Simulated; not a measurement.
# C5H5OPS: results and run times by method

C5H5OPS (SMILES Cc1pcsc1C=O) has 13 atoms, and is taken here as neutral and with spin multiplicity 1. A run at the CCSD(T)/def2-SVP level (145 basis functions) finished in 31 s, on 4 threads of an Arm Neoverse V2. Every run below took under a minute.

Neighbour distances include: C–S 1.70 to 1.74 Å, C–P 1.73 to 1.78 Å, C–O 1.21 Å, C–C 1.39 to 1.50 Å. Single points, run with an electronic-structure code. Each run used 4 threads of an Arm Neoverse V2.
- MP2 (def2-TZVPP, 340 functions; 16 frozen orbitals): 13 s; energy −1006.82787 hartree, correlation energy −1.35671 hartree
- CCSD(T) (def2-SVP, 145 functions; 16 frozen orbitals): 31 s; energy −1006.09899 hartree, correlation energy −1.19065 hartree

No ratio is drawn from the two times, since the runs differ in settings.

Another geometry was used too. Neighbour distances include: C–S 1.70 to 1.74 Å, C–P 1.71 to 1.77 Å, C–O 1.21 Å, C–C 1.38 to 1.49 Å. Single point, computed with an electronic-structure code. Settings: def2-SVP (145 functions); no search from other starts. r²SCAN-D4 took 1.9 s on 4 threads of an Arm Neoverse V2. Result: energy −1007.66656 hartree.

The CCSD(T)/def2-SVP run was launched with `dft run input.yaml --threads 4 --pin off --max-ram 7830MiB --events-out events.jsonl --progress --plain --runs-dir runs`.

Each time is the wall time of a single run on a shared host, where other jobs can slow it. The times of the program are those of a development build of December 2026. Unless noted, its times include a search for a lower state from other starts. The results hold for the settings shown, and need not be converged.
